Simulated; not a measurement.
# How long does B3LYP take for CCl2F?

CCl2F has 4 atoms, and is taken here with a charge of +1 and with spin multiplicity 1. A run at the B3LYP-D4/def2-TZVPP level (146 basis functions) finished in 2.3 s, on 2 threads of an Arm Neoverse V1. Every run below took under ten seconds.

Neighbour distances: C–Cl 1.59 Å, C–F 1.27 Å. No bond of normal length joins CClF and Cl, which come within 2.14 Å. Single points, run with an electronic-structure code. Settings: def2-TZVPP (146 functions). Hardware for each run: 2 threads of an Arm Neoverse V1.
- PBE-D4: 5.5 s; energy −1057.38309 hartree
- r²SCAN-D4: 8.0 s; energy −1057.75160 hartree
- B3LYP-D4: 2.3 s; energy −1057.90022 hartree
- PBE0-D4: 2.4 s; energy −1057.41725 hartree, HOMO–LUMO gap 2.59 eV
- ωB97M-V: 8.0 s; energy −1057.76871 hartree

At the same numerical settings on the same kind of machine, ωB97M-V took about as long as r²SCAN-D4. No ratio to r²SCAN-D4 is drawn for B3LYP-D4 or PBE0-D4, because of possibly different loads on the hosts.

The B3LYP-D4 run was launched with `dft run in.yaml --threads 2 --pin off --events-out ev --progress --plain --max-ram 4352MiB`.

Times are wall-clock times, each measured once on a host shared with other jobs, which makes it rough. The times of the program are those of a development build of December 2026. Unless noted, its times include a search for a lower state from other starts. Results belong to these settings; their convergence is not shown here.
